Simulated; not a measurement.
# How long does r²SCAN take for OsCoAl2?

The system is a crystal of composition OsCoAl2. A relaxation of cell and atoms at the r²SCAN level (4 atoms, 14×14×14 k mesh) took 75 s, on 1 thread of an Arm Neoverse V1. Every run below took under five minutes.

Starting cell: 4 atoms, space group Fm-3m, edges of 4.170 Å, angles of 60°, 12.82 Å³ per atom. Relaxation of cell and atoms, computed with an electronic-structure code. Settings: plane waves to 500 eV with PAW; a 14×14×14 k mesh; no spin polarisation. r²SCAN took 75 s on 1 thread of an Arm Neoverse V1. Result: relaxed volume 12.52 Å³/atom, no gap.

Starting cell: 4 atoms, space group Fm-3m, edges of 4.137 Å, angles of 60°, 12.52 Å³ per atom. Relaxation of cell and atoms, computed with an electronic-structure code. Settings: plane waves to 420 eV with PAW; a 6×6×6 k mesh; no spin polarisation. PBE took 4.5 s on 1 thread of an Arm Neoverse V1. Result: relaxed volume 12.82 Å³/atom, no gap.

The r²SCAN run was launched with `dft run input.yaml --threads 1 --pin off --max-ram 2560MiB --backend cpu --events-out ev --progress --plain --runs-dir out`.

Each time is the wall time of a single run on a shared host, where other jobs can slow it. The program was a development build of December 2026, and later builds may differ in speed. Results belong to these settings; their convergence is not shown here.
